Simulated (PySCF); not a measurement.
# What OPBE and PBE0 cost for C5H5NO

C5H5NO (SMILES O=CNC=C1C=C1) has 12 atoms, and is taken here as neutral and with spin multiplicity 1. A TDDFT calculation at the PBE0/def2-SVPD level (183 basis functions) finished in 23 s in PySCF, on 1 thread of an Arm Neoverse V2. Every run below took under a minute.

Neighbour distances include: C–O 1.21 Å, C–N 1.35 to 1.41 Å, C–C 1.31 to 1.46 Å, N–H 1.01 Å. TDDFT calculations with polarisability, computed with PySCF 2.14.0 (with in-house routines). Settings: density fitting. Each one ran with 1 thread of an Arm Neoverse V2.
- OPBE (ANO-RCC-VDZP, 123 functions; 6 singlets and 2 triplets; Tamm–Dancoff): 50 s; lowest singlet excitation 3.10 eV, HOMO–LUMO gap 2.75 eV
- PBE0 (def2-SVPD, 183 functions; 6 singlets and 2 triplets): 23 s; lowest singlet excitation 3.59 eV, HOMO–LUMO gap 4.71 eV

No ratio is drawn from the two times, since the runs differ in settings.

Each time is the wall time of a single run on a shared host, where other jobs can slow it. The results hold for the settings shown, and need not be converged.
